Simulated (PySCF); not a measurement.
# How long does B3LYP take for C6H9FOSi?

C6H9FOSi (SMILES CC#C[SiH]1OCCC1F) has 18 atoms, and is taken here as neutral and with spin multiplicity 1. A TDDFT calculation at the B3LYP/def2-SVPD level (262 basis functions) took 46 s in PySCF, on 1 thread of an AMD EPYC 7R43 (Zen 3).

Neighbour distances include: Si–O 1.68 Å, Si–C 1.82 to 1.91 Å, C–F 1.39 Å, C–O 1.42 Å. TDDFT calculation with polarisability, computed with PySCF 2.14.0 (with in-house routines). Settings: def2-SVPD (262 functions); density fitting; continuum solvent, acetone. B3LYP (6 singlets) took 46 s on 1 thread of an AMD EPYC 7R43 (Zen 3). Result: lowest singlet excitation 5.63 eV, HOMO–LUMO gap 6.96 eV.

The geometry is the same as above. NMR calculation, run with PySCF 2.14.0 (with in-house routines). Settings: pcSseg-1 (205 functions); density fitting; continuum solvent, acetonitrile. PBE0 took 30 s on 1 thread of an AMD EPYC 7R43 (Zen 3). Result: mean C shielding 117.4 ppm, mean H shielding 28.01 ppm, HOMO–LUMO gap 7.40 eV.

Each time is the wall time of a single run on a shared host, where other jobs can slow it. The results hold for the settings shown, and need not be converged.
